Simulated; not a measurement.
# C4H6BNOS at 3 levels of theory: results, times and hardware

C4H6BNOS (SMILES Bc1nc(OC)cs1) has 14 atoms, and is taken here as neutral and with spin multiplicity 1. A run at the CCSD(T)/def2-SVP level (146 basis functions) needed 72 s, on 2 threads of an Arm Neoverse V2. Every run below took under five minutes.

Neighbour distances include: C–S 1.70 to 1.76 Å, C–O 1.34 to 1.42 Å, C–N 1.33 to 1.34 Å, C–C 1.40 Å. Single points, computed with an electronic-structure code. Each run used 2 threads of an Arm Neoverse V2.

| Method | Basis | Energy (hartree) | Correlation energy (hartree) | Wall time | Notes |
| --- | --- | --- | --- | --- | --- |
| MP2 | def2-TZVPP (343 functions) | −707.93071 | −1.35330 | 22 s | 12 frozen orbitals |
| CCSD(T) | def2-SVP (146 functions) | −707.26852 | −1.18519 | 72 s | 12 frozen orbitals |

No cost ratio is given, since the runs differ in settings.

Another geometry was used too. Neighbour distances include: C–S 1.70 to 1.77 Å, C–O 1.34 to 1.42 Å, C–N 1.30 to 1.34 Å, C–C 1.38 Å. Single point, run with an electronic-structure code. Settings: def2-SVP (146 functions); no search from other starts. r²SCAN-D4 took 3.6 s on 2 threads of an Arm Neoverse V2. Result: energy −708.46389 hartree, HOMO–LUMO gap 2.81 eV.

The CCSD(T)/def2-SVP run was launched with `dft run input.yaml --threads 2 --pin off --max-ram 5220MiB --events-out events.jsonl --progress --plain --runs-dir runs`.

Each time is the wall time of a single run on a shared host, where other jobs can slow it. The times of the program are those of a development build of December 2026. Unless noted, its times include a search for a lower state from other starts. The results hold for the settings shown, and need not be converged.
